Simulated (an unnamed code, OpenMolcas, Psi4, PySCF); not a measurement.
BSiN2H5 at 15 levels of theory: results, times and hardware

BSiN2H5 (SMILES N[SiH]1BN1) has 9 atoms, and is taken here as neutral and with spin multiplicity 1. A run at the CCSD(T)/cc-pVDZ level (85 basis functions) took 16 s in the unnamed code, on 1 thread of an Arm Neoverse V1.

Neighbour distances include: Si–N 1.70 to 1.75 Å, B–Si 1.91 Å, B–N 1.39 Å, Si–H 1.48 Å. Single points, run with the unnamed code. Settings: cc-pVDZ (85 functions). Each one ran with 1 thread of an Arm Neoverse V1.

Method    Energy (hartree)  Correlation energy (hartree)  HOMO–LUMO gap (eV)  Wall time  Notes
BLYP      −426.81018        –                             4.42                6.3 s
PBE       −426.54605        –                             4.37                6.3 s
r²SCAN    −426.77177        –                             4.92                12 s
HF        −425.45120        –                             12.96               2.5 s
B3LYP     −426.89812        –                             6.18                7.5 s
HSE06     −426.57803        –                             5.80                7.8 s
ωB97M-V   −426.79871        –                             10.80               74 s
PBE-QIDH  −426.44488        –                             –                   10 s       8 frozen orbitals
MP2       −425.96632        −0.51513                      –                   2.9 s      8 frozen orbitals
RPA@PBE   −426.26142        −0.84444                      –                   10 s       8 frozen orbitals
CCSD(T)   −426.02299        −0.57179                      –                   16 s       8 frozen orbitals

At the same numerical settings on the same kind of machine, HSE06 took about 1.2 times as long as BLYP, PBE-QIDH about 1.6 times and RPA@PBE about 1.6 times. No ratio to BLYP is drawn for some of the others, because of different settings or possibly different loads on the hosts. MP2 gives 90 % of the correlation energy of CCSD(T).

The geometry is the same as above. Single points, computed with Psi4 1.11. Settings: cc-pVDZ (85 functions).

Method  Energy (hartree)  Correlation energy (hartree)  HOMO–LUMO gap (eV)  Dipole (D)  Hardware                                               Notes
PBE     −426.54605        –                             4.37                2.30        1 thread, Intel Xeon Platinum 8488C (Sapphire Rapids)
r²SCAN  −426.77174        –                             4.92                2.25        1 thread, Intel Xeon Platinum 8488C (Sapphire Rapids)  also forces
HF      −425.45120        –                             12.96               1.96        1 thread, Intel Xeon 6975P-C (Granite Rapids)          also forces
B3LYP   −426.89812        –                             6.18                2.18        1 thread, Intel Xeon Platinum 8259CL (Cascade Lake)    also forces
B2PLYP  −426.60400        –                             –                   –           1 thread, AMD EPYC 9R45 (Zen 5)                        8 frozen orbitals; density fitting for correlation
MP2     −425.96632        −0.51513                      –                   –           1 thread, Intel Xeon 6975P-C (Granite Rapids)          8 frozen orbitals
MP3     −425.99704        −0.54584                      –                   –           1 thread, Intel Xeon Platinum 8488C (Sapphire Rapids)  8 frozen orbitals
CCSD    −426.00560        −0.55440                      –                   –           1 thread, Intel Xeon 6975P-C (Granite Rapids)          8 frozen orbitals

MP2 gives 93 % of the correlation energy of CCSD.

The geometry is the same as above. Single points, run with OpenMolcas 26.06. Settings: cc-pVDZ (85 functions). Hardware for each run: 1 thread of an Intel Xeon 6975P-C (Granite Rapids).

Method   Energy (hartree)  Correlation energy (hartree)  HOMO–LUMO gap (eV)  Dipole (D)  Notes
PBE      −426.54605        –                             4.37                2.30        also forces
r²SCAN   −426.77178        –                             4.92                2.25        also forces
HF       −425.45120        –                             12.96               1.96        also forces
PBE0     −426.59190        –                             6.59                2.20        also forces
B2PLYP   −426.60403        –                             –                   –           8 frozen orbitals
MP2      −425.96632        −0.51513                      –                   –           8 frozen orbitals
CCSD(T)  −426.02299        −0.57179                      –                   –           8 frozen orbitals

MP2 gives 90 % of the correlation energy of CCSD(T).

The geometry is the same as above. Single points, run with PySCF 2.14.0. Each run used 1 thread of an Intel Xeon at 2.7 GHz.

Method  Basis                    Energy (hartree)  HOMO–LUMO gap (eV)  Dipole (D)  Notes
PBE     pcseg-2 (194 functions)  −426.63594        4.24                2.05        also forces
HF      def2-SVP (85 functions)  −425.25722        12.98               1.94        also forces
PBE0    def2-SVP (85 functions)  −426.40187        6.59                2.20        also forces
B2PLYP  cc-pVTZ (194 functions)  −426.71587        –                   –           8 frozen orbitals

The CCSD(T)/cc-pVDZ (unnamed code) run was launched with:
    dft run molecule.yaml --threads 1 --pin off --max-ram 3480MiB --events-out events.jsonl --progress --plain --runs-dir runs

Times are wall-clock times, each measured once on a shared host, where other jobs can slow it. The times of the unnamed code are those of a development build of December 2026. Unless noted, its times include a search for a lower state from other starts. Results belong to these settings; their convergence is not shown here.
